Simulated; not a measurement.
How long does r²SCAN take for WN2?

The system is a crystal of composition WN2. A run at the r²SCAN level (6 atoms, 10×10×10 k mesh) took 95 s, on 1 thread of an Intel Xeon Platinum 8259CL (Cascade Lake).

Cell: 6 atoms, space group C2/m, edges of 5.753, 5.753 and 3.952 Å, angles of 109.7°, 109.7° and 38.8°, 12.78 Å³ per atom. Single points with forces and stress, computed with an electronic-structure code. Settings: a 10×10×10 k mesh; no spin polarisation. Hardware for each run: 1 thread of an Intel Xeon Platinum 8259CL (Cascade Lake).

Method  Basis        Gap (eV)  Pressure (GPa)  Largest force (eV/Å)  Wall time  Notes
LDA     PAW, 420 eV  none      −13.8           0.445                 32 s
PBEsol  PAW, 420 eV  none      −9.1            0.305                 33 s
r²SCAN  PAW, 500 eV  none      −8.5            0.476                 95 s       also fields on a grid

No ratio to LDA is drawn for r²SCAN, since the runs differ in settings.

The r²SCAN run was launched with:
    dft run input.yaml --threads 1 --pin off --max-ram 2560MiB --backend cpu --events-out ev --progress --plain --runs-dir out

Times are wall-clock times, each measured once on a host shared with other jobs, which makes it rough. The times of the program are those of a development build of December 2026. The results hold for the settings shown, and need not be converged.
